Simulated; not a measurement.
# The cost of calculations on C5H5FS2

C5H5FS2 (SMILES Cc1cc(F)c(S)s1) has 13 atoms, and is taken here as neutral and with spin multiplicity 1. A run at the CCSD(T)/def2-SVP level (145 basis functions) needed 34 s, on 4 threads of an Arm Neoverse V1. Every run below took under a minute.

Neighbour distances include: C–S 1.75 to 1.77 Å, C–F 1.34 Å, C–C 1.37 to 1.50 Å, S–H 1.35 Å. Single points, run with an electronic-structure code. Each one ran with 4 threads of an Arm Neoverse V1.

| Method | Basis | Energy (hartree) | Correlation energy (hartree) | Wall time | Notes |
| --- | --- | --- | --- | --- | --- |
| MP2 | def2-TZVPP (340 functions) | −1088.25519 | −1.39964 | 11 s | 16 frozen orbitals |
| CCSD(T) | def2-SVP (145 functions) | −1087.44495 | −1.20609 | 34 s | 16 frozen orbitals |

No ratio is drawn from the two times, since the runs differ in settings.

Another geometry was used too. Neighbour distances include: C–S 1.73 to 1.76 Å, C–F 1.35 Å, C–C 1.36 to 1.49 Å, S–H 1.33 Å. Single point, run with an electronic-structure code. Settings: def2-SVP (145 functions); no search from other starts. r²SCAN-D4 took 2.4 s on 4 threads of an Arm Neoverse V1. Result: energy −1089.07593 hartree.

The CCSD(T)/def2-SVP run was launched with `dft run input.yaml --threads 4 --pin off --max-ram 7830MiB --events-out events.jsonl --progress --plain --runs-dir runs`.

Times are wall-clock times, each measured once on a host shared with other jobs, which makes it rough. The program was a development build of December 2026, and later builds may differ in speed. Unless noted, its times include a search for a lower state from other starts. The results hold for the settings shown, and need not be converged.
